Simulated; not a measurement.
How long does CCSD(T) take for MgB2NH2Cl?

MgB2NH2Cl has 7 atoms, and is taken here as neutral and with spin multiplicity 1. A run at the CCSD(T)/def2-SVP level (88 basis functions) took 19 s, on 1 thread of an AMD EPYC (Zen 3). Every run below took under a minute.

Neighbour distances: Mg–Cl 2.20 Å, Mg–B 2.20 Å, B–N 1.27 to 1.40 Å, B–H 1.21 Å. Single points, computed with an electronic-structure code. Hardware for each run: 1 thread of an AMD EPYC (Zen 3).

Method   Basis                       Energy (hartree)  Correlation energy (hartree)  HOMO–LUMO gap (eV)  Dipole (D)  Wall time  Notes
PBE0     def2-TZVPD (210 functions)  −765.68989        –                             5.44                0.33        28 s       also forces
MP2      def2-TZVPP (195 functions)  −765.02312        −0.76250                      –                   –           12 s       9 frozen orbitals
CCSD(T)  def2-SVP (88 functions)     −764.45131        −0.53350                      –                   –           19 s       9 frozen orbitals

No ratio to PBE0/def2-TZVPD is drawn for MP2/def2-TZVPP or CCSD(T)/def2-SVP, since the runs differ in settings.

Another geometry was used too. Neighbour distances: Mg–Cl 2.12 Å, Mg–B 2.04 Å, B–N 1.26 to 1.39 Å, B–H 1.17 Å. Single point, run with an electronic-structure code. Settings: def2-SVP (88 functions); no search from other starts. r²SCAN-D4 took 6.6 s on 1 thread of an AMD EPYC (Zen 3). Result: energy −765.61379 hartree.

The CCSD(T)/def2-SVP run was launched with:
    dft run input.yaml --threads 1 --pin off --max-ram 2610MiB --events-out events.jsonl --progress --plain --runs-dir runs

Times are wall-clock times, each measured once on a shared host, where other jobs can slow it. The program was a development build of December 2026, and later builds may differ in speed. Unless noted, its times include a search for a lower state from other starts. Results belong to these settings; their convergence is not shown here.
